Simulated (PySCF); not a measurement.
# The cost of calculations on C6H8F2

C6H8F2 (SMILES C=CC1(C(F)F)CC1) has 16 atoms, and is taken here as neutral and with spin multiplicity 1. An NMR calculation at the LC-ωPBE/pcSseg-1 level (176 basis functions) needed 34 s in PySCF, on 1 thread of an Arm Neoverse V2. Every run below took under a minute.

Neighbour distances: C–F 1.35 to 1.36 Å, C–C 1.32 to 1.51 Å, C–H 1.08 to 1.10 Å. NMR calculations, computed with PySCF 2.14.0 (with in-house routines). Settings: pcSseg-1 (176 functions); density fitting. Hardware for each run: 1 thread of an Arm Neoverse V2.
- BP86: 26 s; mean C shielding 105.6 ppm, mean H shielding 28.23 ppm, HOMO–LUMO gap 5.09 eV
- LC-ωPBE: 34 s; mean C shielding 114.4 ppm, mean H shielding 28.30 ppm, HOMO–LUMO gap 12.25 eV

At the same numerical settings on the same kind of machine, LC-ωPBE took about 1.3 times as long as BP86.

Times are wall-clock times, each measured once on a shared host, where other jobs can slow it. The results hold for the settings shown, and need not be converged.
